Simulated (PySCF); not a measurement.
# Timings for C6H5OSe: PBE, PBE0 and more

C6H5OSe (SMILES Oc1cccc([Se-])c1) has 13 atoms, and is taken here with a charge of −1 and with spin multiplicity 1. A TDDFT calculation at the PBE0/def2-SVPD level (224 basis functions) took 49 s in PySCF, on 1 thread of an Arm Neoverse V2.

Neighbour distances include: C–Se 1.88 Å, C–O 1.38 Å, C–C 1.38 to 1.39 Å, O–H 0.96 Å. TDDFT calculations with polarisability, run with PySCF 2.14.0 (with in-house routines). Settings: density fitting. Hardware for each run: 1 thread of an Arm Neoverse V2.

| Method | Basis | Lowest singlet excitation (eV) | HOMO–LUMO gap (eV) | Wall time | Notes |
| --- | --- | --- | --- | --- | --- |
| PBE | def2-SVP (155 functions) | 2.55 | 2.51 | 23 s | 6 singlets and 2 triplets |
| revPBE | def2-SVPD (224 functions) | 2.48 | 2.47 | 44 s | 3 singlets and 2 triplets |
| PBE0 | def2-SVPD (224 functions) | 3.33 | 4.09 | 49 s | 6 singlets and 2 triplets |

No ratio to PBE/def2-SVP is drawn for PBE0/def2-SVPD, since the runs differ in settings.

Times are wall-clock times, each measured once on a shared host, where other jobs can slow it. Results belong to these settings; their convergence is not shown here.
